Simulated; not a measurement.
# How long does PBE0 take for C7H13AlS2?

C7H13AlS2 has 23 atoms, and is taken here with a charge of +1 and with spin multiplicity 2. A run at the PBE0-D4/def2-TZVP level (406 basis functions) needed 15 s, on one NVIDIA H100 GPU and 2 threads of an AMD EPYC 7R13 (Zen 3). Every run below took under a minute.

Neighbour distances include: Al–S 2.35 Å, C–S 1.71 to 1.72 Å, Al–C 1.97 Å, C–C 1.41 to 1.51 Å. Single points, run with an electronic-structure code. Settings: def2-TZVP (406 functions); unrestricted; no search from other starts; density fitting. Hardware for each run: one NVIDIA H100 GPU and 2 threads of an AMD EPYC 7R13 (Zen 3).

| Method | Energy (hartree) | Wall time | Notes |
| --- | --- | --- | --- |
| PBE-D4 | −1312.46834 | 14 s | started from an earlier run |
| LC-ωPBE | −1312.76541 | 14 s | started from an earlier run |
| PBE0-D4 | −1312.57685 | 15 s |  |

No ratio to PBE-D4 is drawn for LC-ωPBE or PBE0-D4, because of different settings or a start from an earlier run. ⟨S²⟩ of the unrestricted determinant reaches 0.96, against 0.75 for a pure spin state. A busy host probably lengthened the runs of PBE-D4, LC-ωPBE and PBE0-D4.

The PBE0-D4 run was launched with `dft run in.yaml --threads 2 --pin off --events-out ev --progress --plain --max-ram 32768MiB --backend cuda --devices 0, --max-vram 18GiB`.

Each time is the wall time of a single run on a host shared with other jobs, which makes it rough. Other jobs may have used the GPU too. The times of the program are those of a development build of December 2026. The results hold for the settings shown, and need not be converged.
